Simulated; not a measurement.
# CHClSi: results and run times by method

CHClSi has 4 atoms, and is taken here with a charge of +1 and with spin multiplicity 2. A run at the r²SCAN-D4/def2-SVP level (55 basis functions) finished in 2.8 s, on 1 thread of an Arm Neoverse V2.

Neighbour distances: C–Cl 1.68 Å, Si–C 1.75 Å, Cl–H 1.31 Å. Single points, computed with an electronic-structure code. Settings: unrestricted. Each one ran with 1 thread of an Arm Neoverse V2.
- r²SCAN-D4 (def2-SVP, 55 functions; no search from other starts): 2.8 s; energy −787.54871 hartree
- HF (STO-3G, 24 functions): 0.42 s; energy −777.69805 hartree

No cost ratio is given, since the runs differ in settings. ⟨S²⟩ of the unrestricted determinant reaches 1.36, against 0.75 for a pure spin state.

The r²SCAN-D4/def2-SVP run was launched with `dft run input.yaml --threads 1 --pin off --max-ram 2610MiB --events-out events.jsonl --progress --plain --runs-dir runs`.

Each time is the wall time of a single run on a host shared with other jobs, which makes it rough. The times of the program are those of a development build of December 2026. Unless noted, its times include a search for a lower state from other starts. The results hold for the settings shown, and need not be converged.
